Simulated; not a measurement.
Timings for InSi2H7O3: LDA and HSE06

InSi2H7O3 has 13 atoms, and is taken here with a charge of +1 and with spin multiplicity 2. A run at the HSE06-D3(BJ)-ATM/STO-3G level (67 basis functions) took 14 s, on 4 threads of an Arm Neoverse V1.

Neighbour distances: In–O 1.96 to 1.97 Å, Si–O 1.63 Å, Si–H 1.49 Å, O–H 0.96 Å. Single points with forces, run with an electronic-structure code. Settings: unrestricted. Each run used 4 threads of an Arm Neoverse V1.

Method            Basis                       Energy (hartree)  Wall time  Notes
LDA               def2-mTZVP (173 functions)  −994.54644        3.1 s      no search from other starts; core potential
HSE06-D3(BJ)-ATM  STO-3G (67 functions)       −6483.01531       14 s

No cost ratio is given, since the runs differ in settings.

The HSE06-D3(BJ)-ATM/STO-3G run was launched with:
    dft run in.yaml --threads 4 --pin off --events-out ev --progress --plain --max-ram 11315MiB

Times are wall-clock times, each measured once on a shared host, where other jobs can slow it. The times of the program are those of a development build of December 2026. Unless noted, its times include a search for a lower state from other starts. Results belong to these settings; their convergence is not shown here.
